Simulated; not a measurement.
# What MP2 and CCSD(T) cost for C4H11AlGe

C4H11AlGe has 17 atoms, and is taken here as neutral and with spin multiplicity 1. A run at the CCSD(T)/def2-SVP level (161 basis functions) finished in 2.3 min, on 2 threads of an Intel Xeon at 2.5 GHz (Skylake/Cascade Lake).

Neighbour distances include: Al–Ge 2.49 Å, Al–C 1.97 to 2.30 Å, C–C 1.36 to 1.47 Å, Ge–H 1.55 Å. Single points, computed with an electronic-structure code. Each one ran with 2 threads of an Intel Xeon at 2.5 GHz (Skylake/Cascade Lake).
- MP2 (def2-TZVPP, 368 functions; 18 frozen orbitals): 58 s; energy −2476.23849 hartree, correlation energy −1.02994 hartree
- CCSD(T) (def2-SVP, 161 functions; 18 frozen orbitals): 2.3 min; energy −2475.64944 hartree, correlation energy −0.96230 hartree

No cost ratio is given, since the runs differ in settings.

The CCSD(T)/def2-SVP run was launched with `dft run input.yaml --threads 2 --pin off --max-ram 5220MiB --events-out events.jsonl --progress --plain --runs-dir runs`.

Times are wall-clock times, each measured once on a shared host, where other jobs can slow it. The times of the program are those of a development build of December 2026. Unless noted, its times include a search for a lower state from other starts. Results belong to these settings; their convergence is not shown here.
